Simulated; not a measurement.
# What PBE and PBE0 cost for In4H4Se4

In4H4Se4 has 12 atoms, and is taken here as neutral and with spin multiplicity 3, which need not be its ground state. A run at the PBE0-D4/def2-TZVP level (416 basis functions) needed 18 s, on one NVIDIA H100 GPU and 2 threads of an AMD EPYC 7R13 (Zen 3). Every run below took under a minute.

Neighbour distances: In–Se 2.70 Å, In–H 1.73 Å. Single points, computed with an electronic-structure code. Settings: def2-TZVP (416 functions); unrestricted; no search from other starts; density fitting; core potential. Hardware for each run: one NVIDIA H100 GPU and 2 threads of an AMD EPYC 7R13 (Zen 3).
- PBE-D4 (started from an earlier run): 12 s; energy −10367.99444 hartree
- r²SCAN-D4 (started from an earlier run): 17 s; energy −10369.65359 hartree
- PBE0-D4: 18 s; energy −10368.28339 hartree

No ratio to PBE-D4 is drawn for r²SCAN-D4 or PBE0-D4, because of different settings or a start from an earlier run.

The PBE0-D4 run was launched with `dft run in.yaml --threads 2 --pin off --events-out ev --progress --plain --max-ram 32768MiB --backend cuda --devices 0, --max-vram 18GiB`.

Each time is the wall time of a single run on a host shared with other jobs, which makes it rough. Other jobs may have used the GPU too. The program was a development build of December 2026, and later builds may differ in speed. The results hold for the settings shown, and need not be converged.
